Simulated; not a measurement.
# The cost of calculations on C2H10N2Si

C2H10N2Si has 15 atoms, and is taken here as neutral and with spin multiplicity 1. A geometry optimisation at the PBE0-D4/STO-3G level (39 basis functions) needed 59 s, on 1 thread of an Intel Xeon Platinum 8259CL (Cascade Lake).

Neighbour distances at the start include: Si–N 1.82 Å, C–N 1.47 Å, Si–H 1.46 Å, N–H 1.06 Å. Geometry optimisation, run with an electronic-structure code. Settings: STO-3G (39 functions). PBE0-D4 took 59 s on 1 thread of an Intel Xeon Platinum 8259CL (Cascade Lake). Result: energy −475.17498 hartree, dipole 1.43 D.

Neighbour distances at the start include: Si–N 1.82 Å, C–N 1.47 Å, Si–H 1.46 Å, N–H 1.06 Å. Geometry optimisation, computed with an electronic-structure code. Settings: cc-pVDZ (124 functions). PBE took 18 s on 4 threads of an Intel Xeon Platinum 8488C (Sapphire Rapids). Result: energy −480.84582 hartree, dipole 1.90 D.

The PBE0-D4/STO-3G run was launched with `dft run input.yaml --threads 1 --pin off --max-ram 2048MiB --backend cpu --events-out ev --progress --plain --runs-dir out`.

Each time is the wall time of a single run on a host shared with other jobs, which makes it rough. The times of the program are those of a development build of December 2026. Unless noted, its times include a search for a lower state from other starts. The results hold for the settings shown, and need not be converged.
